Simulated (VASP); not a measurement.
# How long does r²SCAN take for ZrP2H2O6?

The system is a slab of composition ZrP2H2O6. A run at the r²SCAN level (11 atoms, 4×4×1 shifted k mesh) took 55 min in VASP, with 1 MPI rank on an AMD EPYC 7R43 (Zen 3).

Cell: 11 atoms, edges of 5.572, 5.587 and 18.431 Å, angles of 90°, 90° and 121°. Single point with forces, stress and fields on a grid, run with VASP 6.6.1. Settings: plane waves to 520 eV with PAW (H, O, P, Zr_sv); a 4×4×1 shifted k mesh; no spin polarisation. r²SCAN took 55 min with 1 MPI rank on an AMD EPYC 7R43 (Zen 3). Result: no gap, largest force 5.502 eV/Å.

The forces show that the atoms are well away from equilibrium. The time of r²SCAN includes a first step with PBE, which took 6.7 min. A busy host probably lengthened the run of r²SCAN.

Another structure of this composition: 11 atoms, edges of 5.586, 5.669 and 17.387 Å, angles of 90°, 90° and 94.8°. Single point with forces and stress, run with VASP 6.6.1. Settings: plane waves to 520 eV with PAW (H, O, P, Zr_sv); a 3×3×1 k mesh; no spin polarisation. PBE took 3.9 min with 1 MPI rank on an Intel Xeon (Emerald Rapids). Result: gap 1.75 eV, largest force 15.907 eV/Å.

The forces show that the atoms are well away from equilibrium.

Each step of the r²SCAN run was launched with `mpirun -np 1 vasp_std > vasp.out`.

Times are wall-clock times, each measured once on a shared host, where other jobs can slow it. Gaps lie between the cell's highest filled and lowest empty level on the k mesh. The results hold for the settings shown, and need not be converged.
